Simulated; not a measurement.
# The cost of calculations on CH7BOSi

CH7BOSi has 11 atoms, and is taken here with a charge of +1 and with spin multiplicity 2. A run at the HSE06/aug-cc-pVDZ level (159 basis functions) took 21 s, on 2 threads of an Arm Neoverse V1.

Neighbour distances include: B–Si 2.02 Å, C–O 1.41 Å, B–C 1.55 Å, Si–H 1.49 Å. Single points, computed with an electronic-structure code. Settings: aug-cc-pVDZ (159 functions). Each one ran with 2 threads of an Arm Neoverse V1.

| Method | Energy (hartree) | Wall time | Notes |
| --- | --- | --- | --- |
| BLYP-D3(BJ)-ATM | −431.44068 | 50 s | restricted open-shell; also forces |
| HSE06 | −431.17064 | 21 s | unrestricted; density fitting |

No ratio is drawn from the two times, since the runs differ in settings.

The HSE06 run was launched with `dft run in.yaml --threads 2 --pin off --events-out ev --progress --plain --max-ram 4352MiB`.

Each time is the wall time of a single run on a shared host, where other jobs can slow it. The program was a development build of December 2026, and later builds may differ in speed. Unless noted, its times include a search for a lower state from other starts. The results hold for the settings shown, and need not be converged.
